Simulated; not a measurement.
# C2H5Cl2NSi: results and run times by method

C2H5Cl2NSi (SMILES C=C[Si](N)(Cl)Cl) has 11 atoms, and is taken here as neutral and with spin multiplicity 1. A run at the CCSD(T)/def2-TZVPP level (289 basis functions) needed 5.5 min, on 4 threads of an Arm Neoverse V2.

Neighbour distances include: Si–Cl 2.05 to 2.06 Å, Si–N 1.70 Å, Si–C 1.84 Å, C–C 1.33 Å. Single points, computed with an electronic-structure code. Each run used 4 threads of an Arm Neoverse V2.

| Method | Basis | Energy (hartree) | Correlation energy (hartree) | HOMO–LUMO gap (eV) | Dipole (D) | Wall time | Notes |
| --- | --- | --- | --- | --- | --- | --- | --- |
| LDA | def2-TZVPP (289 functions) | −1338.77572 | – | 4.70 | – | 1.9 s |  |
| BLYP-D4 | def2-TZVPP (289 functions) | −1344.04787 | – | 4.79 | – | 3.0 s |  |
| B97M-V | def2-TZVPP (289 functions) | −1343.77638 | – | 5.44 | – | 12 s |  |
| r²SCAN-D4 | def2-TZVPP (289 functions) | −1343.93169 | – | 5.30 | 2.51 | 6.5 s | also forces |
| HSE06-D4 | def2-TZVPP (289 functions) | −1343.48745 | – | 6.43 | – | 5.0 s |  |
| LC-ωPBE | def2-TZVPP (289 functions) | −1343.65864 | – | 12.40 | – | 3.4 s |  |
| PBE0-D4 | def2-TZVPP (289 functions) | −1343.51740 | – | 7.22 | – | 4.8 s |  |
| B2PLYP | def2-TZVPP (289 functions) | −1343.59848 | – | – | – | 8.5 s | 18 frozen orbitals |
| MP2 | def2-QZVPP (531 functions) | −1342.41184 | −1.11193 | – | – | 33 s | 18 frozen orbitals |
| RPA@PBE | def2-TZVPP (289 functions) | −1342.87043 | −1.67809 | – | – | 7.5 s | 18 frozen orbitals |
| CCSD(T) | def2-TZVPP (289 functions) | −1342.39141 | −1.13221 | – | – | 5.5 min | 18 frozen orbitals |

With matching settings and hardware, B2PLYP/def2-TZVPP took about 4.6 times as long as LDA/def2-TZVPP, RPA@PBE/def2-TZVPP about 4.1 times and CCSD(T)/def2-TZVPP about 180 times. No ratio to LDA/def2-TZVPP is drawn for r²SCAN-D4/def2-TZVPP or MP2/def2-QZVPP, since the runs differ in settings.

The CCSD(T)/def2-TZVPP run was launched with `dft run in.yaml --threads 4 --pin off --events-out ev --progress --plain --max-ram 10444MiB`.

Each time is the wall time of a single run on a shared host, where other jobs can slow it. The program was a development build of December 2026, and later builds may differ in speed. Unless noted, its times include a search for a lower state from other starts. Results belong to these settings; their convergence is not shown here.
